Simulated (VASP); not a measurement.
# Li16TeS7: results and run times by method

The system is a supercell of composition Li16TeS7. A run at the r²SCAN level (24 atoms, 3×3×3 k mesh) needed 17 min in VASP, with 1 MPI rank on an Intel Xeon Platinum 8488C (Sapphire Rapids).

Cell: 24 atoms, edges of 8.019 Å, angles of 60°, 15.19 Å³ per atom. Single points with forces and stress, computed with VASP 6.6.1. Settings: plane waves to 520 eV with PAW (Li_sv, S, Te); a 3×3×3 k mesh; no spin polarisation. Each one ran with 1 MPI rank on an Intel Xeon Platinum 8488C (Sapphire Rapids).
- PBE: 6.7 min; gap 2.61 eV, largest force 0.043 eV/Å
- r²SCAN (also field gradients): 17 min; gap 3.06 eV, largest force 0.050 eV/Å

No ratio is drawn from the two times, since the runs differ in settings. The gap is 0.45 eV wider with r²SCAN than with PBE. The time of r²SCAN includes a first step with PBE, which took 2.1 min.

Each step of the r²SCAN run was launched with `mpirun -np 1 vasp_std > vasp.out`.

Each time is the wall time of a single run on a host shared with other jobs, which makes it rough. Gaps lie between the cell's highest filled and lowest empty level on the k mesh. Results belong to these settings; their convergence is not shown here.
